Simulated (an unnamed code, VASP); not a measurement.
# What HSE06 cost for Li30Cu2F32

The system is a supercell of composition Li30Cu2F32. A run at the HSE06 level (64 atoms, 1×1×1 shifted k mesh) needed 1.8 min in the unnamed code, on 7 threads of an Arm Neoverse V2.

Cell: 64 atoms, edges of 8.015 Å, angles of 90°, 8.05 Å³ per atom. Single point with forces, populations and analysis of states, run with the unnamed code. Settings: plane waves to 420 eV with PAW; a 1×1×1 shifted k mesh; no spin polarisation; symmetry off. HSE06 took 1.8 min on 7 threads of an Arm Neoverse V2. Result: gap 4.87 eV, largest force 0.041 eV/Å.

Cell: 64 atoms, edges of 8.015 Å, angles of 90°, 8.05 Å³ per atom. Its atoms' positions may differ from those above. Single point with forces and stress, computed with VASP 6.6.1. Settings: plane waves to 650 eV with PAW (Cu, F, Li_sv); a 1×1×1 shifted k mesh; no spin polarisation; symmetry off; PBEsol with 1 MPI rank on an AMD EPYC 7R13 (Zen 3). Result: gap 2.83 eV, pressure 2.2 GPa, largest force 0.011 eV/Å.

The HSE06 run was launched with `dft run in.yaml --threads 7 --pin off --max-ram 13300MiB --runs-dir r --events-out ev --progress --plain`.

Times are wall-clock times, each measured once on a shared host, where other jobs can slow it. The unnamed code was a development build of December 2026, and later builds may differ in speed. Gaps lie between the cell's highest filled and lowest empty level on the k mesh. The 1×1×1 mesh is coarse, and a denser one would cost more. The results hold for the settings shown, and need not be converged.
